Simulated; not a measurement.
What LDA and CCSD(T) cost for C2H7GaZn

C2H7GaZn (SMILES C[CH]([ZnH])[GaH2]) has 11 atoms, and is taken here as neutral and with spin multiplicity 1. A run at the CCSD(T)/def2-TZVPP level (272 basis functions) took 6.0 min, on 4 threads of an Arm Neoverse V2. Every run below took under ten minutes.

Neighbour distances include: Ga–C 1.95 Å, Zn–C 1.96 Å, C–C 1.53 Å, Ga–H 1.58 Å. Single points, computed with an electronic-structure code. Hardware for each run: 4 threads of an Arm Neoverse V2.

Method     Basis                       Energy (hartree)  Correlation energy (hartree)  HOMO–LUMO gap (eV)  Dipole (D)  Wall time  Notes
LDA        def2-TZVPP (272 functions)  −3777.96186       –                             3.38                –           1.9 s
BLYP-D4    def2-TZVPP (272 functions)  −3784.78034       –                             3.43                –           3.4 s
B97M-V     def2-TZVPP (272 functions)  −3783.94371       –                             3.76                –           15 s
r²SCAN-D4  def2-TZVPP (272 functions)  −3784.58665       –                             3.91                1.31        8.0 s      also forces
HSE06-D4   def2-TZVPP (272 functions)  −3784.05406       –                             4.53                –           6.0 s
PBE0-D4    def2-TZVPP (272 functions)  −3784.06236       –                             5.29                –           5.5 s
ωB97X-V    def2-TZVPP (272 functions)  −3784.29263       –                             9.33                –           13 s
B2PLYP     def2-TZVPP (272 functions)  −3783.93304       –                             –                   –           9.0 s      20 frozen orbitals
MP2        def2-QZVPP (513 functions)  −3782.33971       −1.41702                      –                   –           35 s       20 frozen orbitals
RPA@PBE    def2-TZVPP (272 functions)  −3782.39263       −1.64301                      –                   –           8.0 s      20 frozen orbitals
CCSD(T)    def2-TZVPP (272 functions)  −3781.96968       −1.13249                      –                   –           6.0 min    20 frozen orbitals

With matching settings and hardware, B2PLYP/def2-TZVPP took about 4.9 times as long as LDA/def2-TZVPP, RPA@PBE/def2-TZVPP about 4.3 times and CCSD(T)/def2-TZVPP about 190 times. No ratio to LDA/def2-TZVPP is drawn for r²SCAN-D4/def2-TZVPP or MP2/def2-QZVPP, since the runs differ in settings.

The CCSD(T)/def2-TZVPP run was launched with:
    dft run in.yaml --threads 4 --pin off --events-out ev --progress --plain --max-ram 10444MiB

Times are wall-clock times, each measured once on a host shared with other jobs, which makes it rough. The times of the program are those of a development build of December 2026. Unless noted, its times include a search for a lower state from other starts. The results hold for the settings shown, and need not be converged.
